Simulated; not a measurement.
# Si2O3: results and run times by method

Si2O3 has 5 atoms, and is taken here as neutral and with spin multiplicity 3, which need not be its ground state. A run at the CCSD(T)/def2-TZVPP level (177 basis functions) needed 2.8 min, on 4 threads of an Arm Neoverse V1, building on an earlier run.

Neighbour distances: Si–O 1.59 to 1.70 Å. Single points, run with an electronic-structure code. Settings: unrestricted; no search from other starts. Hardware for each run: 4 threads of an Arm Neoverse V1.

| Method | Basis | Energy (hartree) | Correlation energy (hartree) | Wall time | Notes |
| --- | --- | --- | --- | --- | --- |
| BLYP-D4 | def2-TZVP (167 functions) | −804.78725 | – | 4.6 s | started from an earlier run |
| PBE-D4 | def2-TZVP (167 functions) | −804.26185 | – | 4.5 s | started from an earlier run |
| B97M-V | def2-TZVP (167 functions) | −804.54963 | – | 22 s | started from an earlier run |
| r²SCAN-D4 | def2-TZVP (167 functions) | −804.61491 | – | 11 s | started from an earlier run |
| HF | STO-3G (33 functions) | −792.64618 | – | 0.25 s |  |
| PBE0-D4 | def2-TZVP (167 functions) | −804.28326 | – | 7.0 s | started from an earlier run |
| MP2 | def2-TZVP (167 functions) | −803.41726 | −0.82741 | 5.5 s | 13 frozen orbitals; started from an earlier run |
| CCSD(T) | def2-TZVPP (177 functions) | −803.48631 | −0.89593 | 2.8 min | 13 frozen orbitals; started from an earlier run |

No ratio to PBE-D4/def2-TZVP is drawn for the higher levels, because of different settings or a start from an earlier run. ⟨S²⟩ of the unrestricted determinant reaches 2.49, against 2.00 for a pure spin state. The T1 diagnostic reaches 0.056, so coupled cluster is less dependable here than usual.

The CCSD(T)/def2-TZVPP run was launched with `dft run in.yaml --threads 4 --pin off --events-out ev --progress --plain --max-ram 4787MiB`.

Times are wall-clock times, each measured once on a host shared with other jobs, which makes it rough. The times of the program are those of a development build of December 2026. The results hold for the settings shown, and need not be converged.
